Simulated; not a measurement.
What PBE and MP2 cost for C7H7O2PRu

C7H7O2PRu has 18 atoms, and is taken here as neutral and with spin multiplicity 1. A run at the MP2/def2-SVP level (210 basis functions) needed 7.5 s, on 4 threads of an AMD EPYC 7R43 (Zen 3), building on an earlier run.

Neighbour distances include: Ru–P 2.44 Å, Ru–C 1.85 to 2.30 Å, C–O 1.17 Å, C–C 1.43 to 1.45 Å. Single points, run with an electronic-structure code. Settings: no search from other starts. Hardware for each run: 4 threads of an AMD EPYC 7R43 (Zen 3).

Method      Basis                      Energy (hartree)  Correlation energy (hartree)  HOMO–LUMO gap (eV)  Dipole (D)  Wall time  Notes
PBE-D4      def2-TZVP (398 functions)  −857.36906        –                             3.34                –           13 s       core potential; started from an earlier run
r²SCAN-D4   def2-TZVP (398 functions)  −857.76418        –                             3.67                4.21        22 s       core potential; started from an earlier run; also forces
HF          STO-3G (88 functions)      −5148.24941       –                             11.89               –           1.7 s
HSE06-D4    def2-TZVP (398 functions)  −857.31424        –                             4.54                –           23 s       core potential; started from an earlier run
PBE0-D4     def2-TZVP (398 functions)  −857.34393        –                             5.30                –           23 s       core potential; started from an earlier run
r²SCAN0-D4  def2-TZVP (398 functions)  −857.62342        –                             5.51                –           30 s       core potential; started from an earlier run
MP2         def2-SVP (210 functions)   −855.23793        −1.93625                      –                   –           7.5 s      14 frozen orbitals; core potential; started from an earlier run

No ratio to PBE-D4/def2-TZVP is drawn for the higher levels, because of different settings or a start from an earlier run.

The MP2/def2-SVP run was launched with:
    dft run in.yaml --threads 4 --pin off --events-out ev --progress --plain --max-ram 6963MiB

Times are wall-clock times, each measured once on a shared host, where other jobs can slow it. The program was a development build of December 2026, and later builds may differ in speed. Results belong to these settings; their convergence is not shown here.
